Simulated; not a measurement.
# C4H9BrSi at 3 levels of theory: results, times and hardware

C4H9BrSi has 15 atoms, and is taken here with a charge of +1 and with spin multiplicity 2. A run at the PBE0-DH/def2-TZVPD level (329 basis functions) took 37 s, on one NVIDIA H100 GPU and 2 threads of an AMD EPYC 7R13 (Zen 3). Every run below took under a minute.

Neighbour distances include: Si–Br 2.24 Å, Si–C 1.85 to 1.87 Å, C–C 1.33 to 1.53 Å, Si–H 1.49 Å. Single points with forces, computed with an electronic-structure code.

| Method | Basis | Energy (hartree) | Wall time | Hardware | Notes |
| --- | --- | --- | --- | --- | --- |
| HF | STO-3G (56 functions) | −2984.90245 | 5.0 s | 2 threads, AMD EPYC 7R13 (Zen 3) | restricted open-shell |
| r²SCAN0 | aug-pcseg-2 (500 functions) | −3021.11716 | 38 s | 1 × NVIDIA H100 + 2 threads, AMD EPYC 7R13 (Zen 3) | unrestricted |
| PBE0-DH | def2-TZVPD (329 functions) | −3020.51669 | 37 s | 1 × NVIDIA H100 + 2 threads, AMD EPYC 7R13 (Zen 3) | 18 frozen orbitals; unrestricted |

No ratio to HF/STO-3G is drawn for r²SCAN0/aug-pcseg-2 or PBE0-DH/def2-TZVPD, since the runs differ in hardware and settings.

The PBE0-DH/def2-TZVPD run was launched with `dft run in.yaml --threads 2 --pin off --events-out ev --progress --plain --max-ram 32768MiB --backend cuda --devices 0, --max-vram 18GiB`.

Each time is the wall time of a single run on a shared host, where other jobs can slow it. Other jobs may have used the GPU too. The times of the program are those of a development build of December 2026. Unless noted, its times include a search for a lower state from other starts. Results belong to these settings; their convergence is not shown here.
